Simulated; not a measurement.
How long does r²SCAN take for MnCO3?

The system is a periodic cell of composition MnCO3. A run at the r²SCAN level (10 atoms, 6×6×6 k mesh) took 26 s, on 2 threads of an AMD EPYC 9R45 (Zen 5). Every run below took under a minute.

Cell: 10 atoms, edges of 5.859 Å, angles of 48.1°, 10.22 Å³ per atom. Single points with forces, stress and populations, run with an electronic-structure code. Settings: a 6×6×6 k mesh; spin-polarised.

Method  Basis        Gap (eV)  Pressure (GPa)  Largest force (eV/Å)  Wall time  Hardware
PBE     PAW, 420 eV  2.30      3.3             0.180                 17 s       4 threads, Arm Neoverse V2
r²SCAN  PAW, 500 eV  3.43      −1.4            0.322                 26 s       2 threads, AMD EPYC 9R45 (Zen 5)

No cost ratio is given, since the runs differ in hardware and settings.

The r²SCAN run was launched with:
    dft run input.yaml --threads 2 --pin off --max-ram 5120MiB --backend cpu --events-out ev --progress --plain --runs-dir out

Times are wall-clock times, each measured once on a shared host, where other jobs can slow it. The times of the program are those of a development build of December 2026. With spin, its times can include a search for a lower state. Gaps are read on the k mesh, which can miss the band edges. Some runs may not have reached the lowest state. Results belong to these settings; their convergence is not shown here.
